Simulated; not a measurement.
# Timings for GeI3Cl: LDA, CCSD(T) and more

GeI3Cl (SMILES [Cl][Ge]([I])([I])[I]) has 5 atoms, and is taken here as neutral and with spin multiplicity 1. A run at the CCSD(T)/def2-SVP level (128 basis functions) finished in 12 s, on 4 threads of an Intel Xeon Platinum 8488C (Sapphire Rapids). Every run below took under a minute.

Neighbour distances: Ge–I 2.49 Å, Ge–Cl 2.14 Å. Single points, run with an electronic-structure code. Settings: core potential. Each one ran with 4 threads of an Intel Xeon Platinum 8488C (Sapphire Rapids).

| Method | Basis | Energy (hartree) | Correlation energy (hartree) | HOMO–LUMO gap (eV) | Dipole (D) | Wall time | Notes |
| --- | --- | --- | --- | --- | --- | --- | --- |
| LDA | def2-TZVPP (240 functions) | −3424.64450 | – | 2.68 | – | 1.1 s |  |
| revPBE-D4 | def2-TZVPP (240 functions) | −3430.41314 | – | 2.84 | – | 1.5 s |  |
| B97M-V | def2-TZVPP (240 functions) | −3429.95927 | – | 3.37 | – | 5.0 s |  |
| r²SCAN-D4 | def2-TZVPP (240 functions) | −3430.83214 | – | 3.20 | 0.81 | 3.5 s | also forces |
| HSE06-D4 | def2-TZVPP (240 functions) | −3430.14735 | – | 3.93 | – | 3.8 s |  |
| PBE0-D4 | def2-TZVPP (240 functions) | −3430.15848 | – | 4.67 | – | 3.2 s |  |
| ωB97X-V | def2-TZVPP (240 functions) | −3430.21904 | – | 8.84 | – | 7.0 s |  |
| B2PLYP | def2-TZVPP (240 functions) | −3429.51849 | – | – | – | 6.0 s | 26 frozen orbitals |
| MP2 | def2-TZVPP (240 functions) | −3426.95459 | −1.91796 | – | – | 4.5 s | 26 frozen orbitals |
| RPA@PBE | def2-TZVPP (240 functions) | −3427.44541 | −2.48122 | – | – | 6.5 s | 26 frozen orbitals |
| CCSD(T) | def2-SVP (128 functions) | −3425.32621 | −0.74631 | – | – | 12 s | 26 frozen orbitals |

At the same numerical settings on the same kind of machine, B2PLYP/def2-TZVPP took about 5.7 times as long as LDA/def2-TZVPP, MP2/def2-TZVPP about 4.2 times and RPA@PBE/def2-TZVPP about 6.2 times. No ratio to LDA/def2-TZVPP is drawn for r²SCAN-D4/def2-TZVPP or CCSD(T)/def2-SVP, since the runs differ in settings.

The CCSD(T)/def2-SVP run was launched with `dft run in.yaml --threads 4 --pin off --events-out ev --progress --plain --max-ram 11315MiB`.

Each time is the wall time of a single run on a shared host, where other jobs can slow it. The program was a development build of December 2026, and later builds may differ in speed. Unless noted, its times include a search for a lower state from other starts. Results belong to these settings; their convergence is not shown here.
